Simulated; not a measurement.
# Timings for CH4BMgSi: PBE, CCSD(T) and more

CH4BMgSi has 8 atoms, and is taken here with a charge of +1 and with spin multiplicity 1. A run at the CCSD(T)/def2-TZVPP level (192 basis functions) needed 54 s, on 2 threads of an Intel Xeon Platinum 8259CL (Cascade Lake).

Neighbour distances include: Mg–Si 2.69 Å, Si–C 1.93 Å, B–Si 2.15 Å, Mg–B 2.77 Å. Single points, computed with an electronic-structure code. Settings: def2-TZVPP (192 functions). Each one ran with 2 threads of an Intel Xeon Platinum 8259CL (Cascade Lake).

| Method | Energy (hartree) | Correlation energy (hartree) | HOMO–LUMO gap (eV) | Wall time | Notes |
| --- | --- | --- | --- | --- | --- |
| PBE-D4 | −554.29796 | – | – | 2.7 s |  |
| r²SCAN-D4 | −554.55757 | – | – | 4.9 s |  |
| B3LYP-D4 | −554.71302 | – | – | 3.3 s |  |
| PBE0-D4 | −554.34982 | – | 3.54 | 3.5 s |  |
| ωB97M-V | −554.58719 | – | – | 11 s |  |
| CCSD(T) | −553.78499 | −0.63845 | – | 54 s | 8 frozen orbitals |

With matching settings and hardware, r²SCAN-D4 took about 1.8 times as long as PBE-D4, ωB97M-V about 3.9 times and CCSD(T) about 20 times.

The CCSD(T) run was launched with `dft run in.yaml --threads 2 --pin off --events-out ev --progress --plain --max-ram 4352MiB`.

Each time is the wall time of a single run on a host shared with other jobs, which makes it rough. The times of the program are those of a development build of December 2026. Unless noted, its times include a search for a lower state from other starts. The results hold for the settings shown, and need not be converged.
